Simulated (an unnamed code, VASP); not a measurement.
# Ag20: results and run times by method

The system is a slab of composition Ag20. A run at the r²SCAN+rVV10 level (20 atoms, 9×9×1 k mesh) needed 19 s in the unnamed code, on one NVIDIA H100 GPU and 2 threads of an AMD EPYC 7R13 (Zen 3).

Cell: 20 atoms, edges of 5.713, 5.713 and 29.674 Å, angles of 90°, 90° and 120°. Single point with forces, run with the unnamed code. Settings: plane waves to 500 eV with PAW (an earlier set); a 9×9×1 k mesh; no spin polarisation. r²SCAN+rVV10 took 19 s on one NVIDIA H100 GPU and 2 threads of an AMD EPYC 7R13 (Zen 3). Result: no gap, largest force 0.077 eV/Å.

Another structure of this composition: 20 atoms, edges of 8.180, 5.784 and 26.172 Å, angles of 90°. Single point with forces, stress and fields on a grid, run with VASP 6.6.1. Settings: plane waves to 520 eV with PAW (Ag); a 4×5×1 k mesh; no spin polarisation; RPBE. Result: no gap, largest force 0.344 eV/Å.

Times are wall-clock times, each measured once on a shared host, where other jobs can slow it. Other jobs may have used the GPU too. The unnamed code was a development build of December 2026, and later builds may differ in speed. Results belong to these settings; their convergence is not shown here.
